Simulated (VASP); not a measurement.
# Be3Cl at 2 levels of theory: results, times and hardware

The system is a crystal of composition Be3Cl. A run at the r²SCAN level (4 atoms, 12×12×12 k mesh) needed 44 min in VASP, with 1 MPI rank on an Intel Xeon (Emerald Rapids).

Cell: 4 atoms, space group R-3m, edges of 5.370 Å, angles of 40.4°, 14.66 Å³ per atom. Single points with forces and stress, computed with VASP 6.6.1. Settings: a 12×12×12 k mesh; no spin polarisation.
- PBE (plane waves to 600 eV with PAW (Be, Cl)): 4.0 min with 1 MPI rank on an Intel Xeon; no gap, pressure 0.1 GPa, largest force 0.002 eV/Å
- r²SCAN (plane waves to 660 eV with PAW (Be, Cl)): 44 min with 1 MPI rank on an Intel Xeon (Emerald Rapids); no gap, pressure 0.1 GPa, largest force 0.045 eV/Å

No cost ratio is given, since the runs differ in hardware and settings. The time of r²SCAN includes a first step with PBE, which took 11 min.

Each step of the r²SCAN run was launched with `mpirun -np 1 vasp_std > vasp.out`.

Times are wall-clock times, each measured once on a shared host, where other jobs can slow it. Results belong to these settings; their convergence is not shown here.
